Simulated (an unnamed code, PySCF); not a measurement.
# C4H5Cl2F at 5 levels of theory: results, times and hardware

C4H5Cl2F (SMILES CC(=CF)C(Cl)Cl) has 12 atoms, and is taken here as neutral and with spin multiplicity 1. A run at the CCSD(T)/def2-SVP level (131 basis functions) took 18 s in the unnamed code, on 4 threads of an Arm Neoverse V1.

Neighbour distances: C–Cl 1.77 to 1.80 Å, C–F 1.34 Å, C–C 1.33 to 1.50 Å, C–H 1.08 to 1.09 Å. NMR calculations, run with PySCF 2.14.0 (with in-house routines). Settings: pcSseg-1 (158 functions); density fitting. Hardware for each run: 1 thread of an Arm Neoverse V1.

| Method | Mean C shielding (ppm) | Mean H shielding (ppm) | HOMO–LUMO gap (eV) | Notes |
| --- | --- | --- | --- | --- |
| KT2 | 90.6 | 27.49 | 4.66 | continuum solvent, chloroform |
| PBE0 | 89.2 | 27.79 | 6.88 | also field gradients |

Another geometry was used too. Neighbour distances: C–Cl 1.81 Å, C–F 1.34 Å, C–C 1.34 to 1.50 Å, C–H 1.09 to 1.10 Å. Single points, computed with the unnamed code. Each one ran with 4 threads of an Arm Neoverse V1.

| Method | Basis | Energy (hartree) | Correlation energy (hartree) | Wall time | Notes |
| --- | --- | --- | --- | --- | --- |
| MP2 | def2-TZVPP (309 functions) | −1174.20178 | −1.28870 | 7.5 s | 15 frozen orbitals |
| CCSD(T) | def2-SVP (131 functions) | −1173.38810 | −1.08954 | 18 s | 15 frozen orbitals |

No cost ratio is given, since the runs differ in settings.

Another geometry was used too. Neighbour distances: C–Cl 1.79 Å, C–F 1.33 Å, C–C 1.33 to 1.50 Å, C–H 1.08 to 1.09 Å. Single point, run with the unnamed code. Settings: def2-SVP (131 functions); no search from other starts. r²SCAN-D4 took 1.7 s on 4 threads of an Arm Neoverse V1. Result: energy −1174.97003 hartree.

The CCSD(T)/def2-SVP run was launched with `dft run input.yaml --threads 4 --pin off --max-ram 7830MiB --events-out events.jsonl --progress --plain --runs-dir runs`.

Times are wall-clock times, each measured once on a shared host, where other jobs can slow it. The unnamed code was a development build of December 2026, and later builds may differ in speed. Unless noted, its times include a search for a lower state from other starts. Results belong to these settings; their convergence is not shown here.
